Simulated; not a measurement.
# C3H9S: results and run times by method

C3H9S (SMILES C[S+](C)C) has 13 atoms, and is taken here with a charge of +1 and with spin multiplicity 3, which need not be its ground state. A run at the PBE0/def2-TZVPD level (238 basis functions) took 2.7 min, on 1 thread of an Arm Neoverse V1.

Neighbour distances: C–S 1.82 Å, C–H 1.09 Å. Single point, computed with an electronic-structure code. Settings: def2-TZVPD (238 functions); unrestricted. PBE0 took 2.7 min on 1 thread of an Arm Neoverse V1. Result: energy −517.19267 hartree.

Another geometry was used too. Neighbour distances: C–S 1.81 Å, C–H 1.09 Å. Single point, computed with an electronic-structure code. Settings: def2-SVP (105 functions); unrestricted; no search from other starts. r²SCAN-D4 took 11 s on 1 thread of an Arm Neoverse V1. Result: energy −517.08179 hartree.

The PBE0/def2-TZVPD run was launched with `dft run input.yaml --threads 1 --pin off --max-ram 2610MiB --events-out events.jsonl --progress --plain --runs-dir runs`.

Times are wall-clock times, each measured once on a shared host, where other jobs can slow it. The program was a development build of December 2026, and later builds may differ in speed. Unless noted, its times include a search for a lower state from other starts. The results hold for the settings shown, and need not be converged.
